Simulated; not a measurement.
Timings for C4H3IO: LDA, CCSD(T) and more

C4H3IO (SMILES Ic1ccco1) has 9 atoms, and is taken here as neutral and with spin multiplicity 1. A run at the CCSD(T)/def2-TZVPP level (247 basis functions) finished in 16 s, on one NVIDIA H100 GPU and 2 threads of an AMD EPYC 7R13 (Zen 3).

Neighbour distances: C–I 2.05 Å, C–O 1.35 to 1.36 Å, C–C 1.35 to 1.43 Å, C–H 1.08 Å. Single points, run with an electronic-structure code. Settings: core potential.

Method      Basis                       Energy (hartree)  Correlation energy (hartree)  HOMO–LUMO gap (eV)  Dipole (D)  Wall time  Hardware                                            Notes
LDA         def2-TZVPP (247 functions)  −524.86571        –                             3.84                –           2.1 s      2 threads, AMD EPYC 7R13 (Zen 3)
revPBE-D4   def2-TZVPP (247 functions)  −527.22321        –                             3.85                –           3.0 s      2 threads, AMD EPYC 7R13 (Zen 3)
B97M-V      def2-TZVPP (247 functions)  −527.18564        –                             4.29                –           12 s       2 threads, AMD EPYC 7R13 (Zen 3)
r²SCAN-D4   def2-TZVPP (247 functions)  −527.20847        –                             4.24                1.35        7.0 s      2 threads, AMD EPYC 7R13 (Zen 3)                    also forces
HSE06-D4    def2-TZVPP (247 functions)  −526.95990        –                             5.02                –           5.5 s      2 threads, AMD EPYC 7R13 (Zen 3)
PBE0-D4     def2-TZVPP (247 functions)  −526.97363        –                             5.79                –           5.5 s      2 threads, AMD EPYC 7R13 (Zen 3)
r²SCAN0-D4  def2-TZVPP (247 functions)  −527.15102        –                             6.04                –           7.5 s      2 threads, AMD EPYC 7R13 (Zen 3)
PBE-QIDH    def2-TZVPP (247 functions)  −526.77406        –                             –                   –           10 s       2 threads, AMD EPYC 7R13 (Zen 3)                    9 frozen orbitals
MP2         def2-QZVPP (457 functions)  −526.38353        −1.58795                      –                   –           14 s       1 × NVIDIA H100 + 2 threads, AMD EPYC 7R13 (Zen 3)  9 frozen orbitals
RPA@PBE     def2-TZVPP (247 functions)  −526.66509        −1.93930                      –                   –           11 s       2 threads, AMD EPYC 7R13 (Zen 3)                    9 frozen orbitals
CCSD(T)     def2-TZVPP (247 functions)  −526.17680        −1.39236                      –                   –           16 s       1 × NVIDIA H100 + 2 threads, AMD EPYC 7R13 (Zen 3)  9 frozen orbitals

On like hardware and at like settings, PBE0-D4/def2-TZVPP took about 2.7 times as long as LDA/def2-TZVPP, PBE-QIDH/def2-TZVPP about 4.9 times and RPA@PBE/def2-TZVPP about 5.1 times. No ratio to LDA/def2-TZVPP is drawn for r²SCAN-D4/def2-TZVPP, MP2/def2-QZVPP or CCSD(T)/def2-TZVPP, since the runs differ in hardware or settings.

The CCSD(T)/def2-TZVPP run was launched with:
    dft run in.yaml --threads 2 --pin off --events-out ev --progress --plain --max-ram 32768MiB --backend cuda --devices 0, --max-vram 18GiB

Times are wall-clock times, each measured once on a host shared with other jobs, which makes it rough. Other jobs may have used the GPU too. The times of the program are those of a development build of December 2026. Unless noted, its times include a search for a lower state from other starts. Results belong to these settings; their convergence is not shown here.
